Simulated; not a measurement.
How long does CCSD(T) take for C5H5BF2?

C5H5BF2 (SMILES C=C1C=C(B(F)F)C1) has 13 atoms, and is taken here as neutral and with spin multiplicity 1. A run at the CCSD(T)/def2-SVP level (137 basis functions) finished in 28 s, on 4 threads of an Arm Neoverse V1. Every run below took under a minute.

Neighbour distances: B–F 1.33 Å, C–C 1.34 to 1.54 Å, B–C 1.54 Å, C–H 1.09 to 1.10 Å. Single points, run with an electronic-structure code. Each run used 4 threads of an Arm Neoverse V1.

Method   Basis                       Energy (hartree)  Correlation energy (hartree)  Wall time  Notes
MP2      def2-TZVPP (318 functions)  −417.41950        −1.37321                      8.4 s      8 frozen orbitals
CCSD(T)  def2-SVP (137 functions)    −416.73717        −1.17957                      28 s       8 frozen orbitals

No cost ratio is given, since the runs differ in settings.

Another geometry was used too. Neighbour distances: B–F 1.32 Å, C–C 1.32 to 1.53 Å, B–C 1.53 Å, C–H 1.07 to 1.09 Å. Single point, computed with an electronic-structure code. Settings: def2-SVP (137 functions); no search from other starts. r²SCAN-D4 took 1.7 s on 4 threads of an Arm Neoverse V1. Result: energy −417.60319 hartree.

The CCSD(T)/def2-SVP run was launched with:
    dft run input.yaml --threads 4 --pin off --max-ram 7830MiB --events-out events.jsonl --progress --plain --runs-dir runs

Times are wall-clock times, each measured once on a host shared with other jobs, which makes it rough. The times of the program are those of a development build of December 2026. Unless noted, its times include a search for a lower state from other starts. Results belong to these settings; their convergence is not shown here.
